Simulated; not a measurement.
# What PBE and r²SCAN cost for TbOF

The system is a crystal of composition TbOF. A run at the r²SCAN level (6 atoms, 6×6×6 k mesh) took 14 s, on 8 threads of an Arm Neoverse V1.

Cell: 6 atoms, space group R-3m, edges of 6.697 Å, angles of 33.1°, 13.26 Å³ per atom. Single points with forces, stress and populations, run with an electronic-structure code. Settings: a 6×6×6 k mesh.

| Method | Basis | Gap (eV) | Pressure (GPa) | Largest force (eV/Å) | Net moment (μB) | Wall time | Hardware | Notes |
| --- | --- | --- | --- | --- | --- | --- | --- | --- |
| PBE+U | PAW, 420 eV | 1.74 | 5.7 | 0.316 | – | 11 s | 4 threads, Arm Neoverse N1 | U = 3 eV on Tb; no spin polarisation |
| r²SCAN | PAW, 500 eV | 0.87 | 2.8 | – | 12.00 | 14 s | 8 threads, Arm Neoverse V1 | spin-polarised |

No cost ratio is given, since the runs differ in hardware and settings.

The r²SCAN run was launched with `dft run input.yaml --threads 8 --pin off --max-ram 12288MiB --backend cpu --events-out ev --progress --plain --runs-dir out`.

Times are wall-clock times, each measured once on a shared host, where other jobs can slow it. The program was a development build of December 2026, and later builds may differ in speed. Gaps are read on the k mesh, which can miss the band edges. Some runs may not have reached the lowest state. The results hold for the settings shown, and need not be converged.
